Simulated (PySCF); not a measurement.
# C4H5F3: results and run times by method

C4H5F3 (SMILES FC=CCC(F)F) has 12 atoms, and is taken here as neutral and with spin multiplicity 1. An NMR calculation at the B3LYP/pcSseg-1 level (144 basis functions) needed 10 s in PySCF, on 1 thread of an Arm Neoverse V1.

Neighbour distances: C–F 1.33 to 1.35 Å, C–C 1.33 to 1.51 Å, C–H 1.09 to 1.11 Å. NMR calculations, computed with PySCF 2.14.0 (with in-house routines). Settings: pcSseg-1 (144 functions); density fitting. Each run used 1 thread of an Arm Neoverse V1.

| Method | Mean C shielding (ppm) | Mean H shielding (ppm) | HOMO–LUMO gap (eV) | Wall time |
| --- | --- | --- | --- | --- |
| KT3 | 82.7 | 26.84 | 5.53 | 18 s |
| PBE | 74.0 | 26.63 | 5.45 | 16 s |
| B3LYP | 72.8 | 26.87 | 7.24 | 10 s |
| BHandHLYP | 79.1 | 26.97 | 9.93 | 11 s |
| PBE0 | 79.3 | 26.75 | 7.73 | 10 s |

On like hardware and at like settings, PBE0 took about 0.64 times as long as PBE. A ratio under one can come from fewer iterations or a quieter host.

Times are wall-clock times, each measured once on a shared host, where other jobs can slow it. The results hold for the settings shown, and need not be converged.
